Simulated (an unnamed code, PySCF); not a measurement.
# How long does CCSD(T) take for C3H10BNSi?

C3H10BNSi (SMILES NB1CCC[SiH2]1) has 16 atoms, and is taken here as neutral and with spin multiplicity 1. A run at the CCSD(T)/def2-SVP level (138 basis functions) needed 17 s in the unnamed code, on 4 threads of an Arm Neoverse V1.

Neighbour distances include: Si–C 1.92 Å, B–Si 2.04 Å, C–C 1.55 Å, B–N 1.39 Å. Single points, computed with the unnamed code. Hardware for each run: 4 threads of an Arm Neoverse V1.

| Method | Basis | Energy (hartree) | Correlation energy (hartree) | Wall time | Notes |
| --- | --- | --- | --- | --- | --- |
| MP2 | def2-TZVPP (337 functions) | −488.56991 | −0.95178 | 6.9 s | 10 frozen orbitals |
| CCSD(T) | def2-SVP (138 functions) | −488.17602 | −0.87636 | 17 s | 10 frozen orbitals |

No cost ratio is given, since the runs differ in settings.

Another geometry was used too. Neighbour distances include: Si–C 1.92 Å, B–Si 1.96 Å, B–N 1.38 Å, C–C 1.53 to 1.54 Å. NMR calculation with field gradients, computed with PySCF 2.14.0 (with in-house routines). Settings: pcSseg-1 (159 functions); density fitting; PBE0. Result: mean C shielding 161.8 ppm, mean H shielding 29.19 ppm, HOMO–LUMO gap 6.88 eV.

Another geometry was used too. Neighbour distances include: Si–C 1.92 Å, B–Si 1.96 Å, C–C 1.53 to 1.54 Å, B–N 1.38 Å. Single point, run with the unnamed code. Settings: def2-SVP (138 functions); no search from other starts. r²SCAN-D4 took 1.8 s on 4 threads of an Arm Neoverse V1. Result: energy −489.08797 hartree.

The CCSD(T)/def2-SVP run was launched with `dft run input.yaml --threads 4 --pin off --max-ram 7830MiB --events-out events.jsonl --progress --plain --runs-dir runs`.

Each time is the wall time of a single run on a host shared with other jobs, which makes it rough. The times of the unnamed code are those of a development build of December 2026. Unless noted, its times include a search for a lower state from other starts. The results hold for the settings shown, and need not be converged.
